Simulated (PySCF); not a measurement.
# What PBE and B3LYP cost for CH8BrNSi2

CH8BrNSi2 (SMILES [SiH3]NC[SiH2]Br) has 13 atoms, and is taken here as neutral and with spin multiplicity 1. An NMR calculation at the B3LYP/pcSseg-1 level (163 basis functions) needed 26 s in PySCF, on 1 thread of an Arm Neoverse V1. Every run below took under a minute.

Neighbour distances include: Si–Br 2.23 Å, Si–N 1.74 Å, Si–C 1.89 Å, C–N 1.45 Å. NMR calculations, run with PySCF 2.14.0 (with in-house routines). Settings: pcSseg-1 (163 functions); density fitting. Each run used 1 thread of an Arm Neoverse V1.

| Method | Mean C shielding (ppm) | Mean H shielding (ppm) | HOMO–LUMO gap (eV) | Wall time |
| --- | --- | --- | --- | --- |
| KT2 | 144.1 | 27.23 | 4.32 | 25 s |
| PBE | 141.3 | 27.24 | 4.40 | 25 s |
| B3LYP | 141.8 | 27.64 | 6.23 | 26 s |
| B97-2 | 148.2 | 27.65 | 6.40 | 21 s |
| PBE0 | 148.8 | 27.48 | 6.63 | 27 s |

At the same numerical settings on the same kind of machine, PBE0 took about 1.1 times as long as PBE.

Times are wall-clock times, each measured once on a host shared with other jobs, which makes it rough. Results belong to these settings; their convergence is not shown here.
